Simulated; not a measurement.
# C3H3FO2 at 2 levels of theory: results, times and hardware

C3H3FO2 (SMILES O=CC1OC1F) has 9 atoms, and is taken here as neutral and with spin multiplicity 3, which need not be its ground state. A run at the PBE0/def2-TZVPD level (258 basis functions) took 27 s, on 2 threads of an AMD EPYC (Zen 3). Every run below took under a minute.

Neighbour distances: C–F 1.34 Å, C–O 1.20 to 1.44 Å, C–C 1.47 to 1.49 Å, C–H 1.10 to 1.12 Å. Single point, run with an electronic-structure code. Settings: def2-TZVPD (258 functions); unrestricted. PBE0 took 27 s on 2 threads of an AMD EPYC (Zen 3). Result: energy −365.99145 hartree.

Another geometry was used too. Neighbour distances: C–F 1.35 Å, C–O 1.20 to 1.41 Å, C–C 1.48 to 1.49 Å, C–H 1.09 to 1.10 Å. Single point, computed with an electronic-structure code. Settings: def2-SVP (99 functions); unrestricted; no search from other starts. r²SCAN-D4 took 4.8 s on 2 threads of an AMD EPYC (Zen 3). Result: energy −365.76557 hartree.

The PBE0/def2-TZVPD run was launched with `dft run input.yaml --threads 2 --pin off --max-ram 5220MiB --events-out events.jsonl --progress --plain --runs-dir runs`.

Each time is the wall time of a single run on a shared host, where other jobs can slow it. The program was a development build of December 2026, and later builds may differ in speed. Unless noted, its times include a search for a lower state from other starts. The results hold for the settings shown, and need not be converged.
